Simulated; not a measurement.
# Timings for Si7Te8: PBE, RPA@PBE and more

Si7Te8 has 15 atoms, and is taken here with a charge of −1 and with spin multiplicity 2. A run at the RPA@PBE/def2-SVP level (334 basis functions) needed 9.1 s, on one NVIDIA H100 GPU and 2 threads of an AMD EPYC 7R13 (Zen 3), building on an earlier run. Every run below took under a minute.

Neighbour distances: Te–Te 3.26 Å, Si–Te 2.50 to 2.99 Å, Si–Si 2.29 to 2.36 Å. Single points, run with an electronic-structure code. Settings: unrestricted; no search from other starts; core potential; started from an earlier run. Each run used one NVIDIA H100 GPU and 2 threads of an AMD EPYC 7R13 (Zen 3).

| Method | Basis | Energy (hartree) | Correlation energy (hartree) | Wall time | Notes |
| --- | --- | --- | --- | --- | --- |
| PBE-D4 | def2-SVP (334 functions) | −4169.45062 | – | 12 s |  |
| r²SCAN-D4 | def2-TZVP (659 functions) | −4171.86900 | – | 15 s | density fitting |
| PBE0-D4 | def2-SVP (334 functions) | −4169.72992 | – | 16 s |  |
| ωB97M-V | def2-TZVP (659 functions) | −4170.80478 | – | 49 s | density fitting |
| MP2 | def2-SVP (334 functions) | −4159.70765 | −1.62291 | 12 s | 67 frozen orbitals |
| RPA@PBE | def2-SVP (334 functions) | −4160.46897 | −2.57877 | 9.1 s | 67 frozen orbitals |

No ratio to PBE-D4/def2-SVP is drawn for the higher levels, because of different settings or a start from an earlier run. ⟨S²⟩ of the unrestricted determinant reaches 1.59, against 0.75 for a pure spin state.

The RPA@PBE/def2-SVP run was launched with `dft run in.yaml --threads 2 --pin off --events-out ev --progress --plain --max-ram 22528MiB --backend cuda --devices 0, --max-vram 18GiB`.

Each time is the wall time of a single run on a host shared with other jobs, which makes it rough. Other jobs may have used the GPU too. The times of the program are those of a development build of December 2026. Results belong to these settings; their convergence is not shown here.
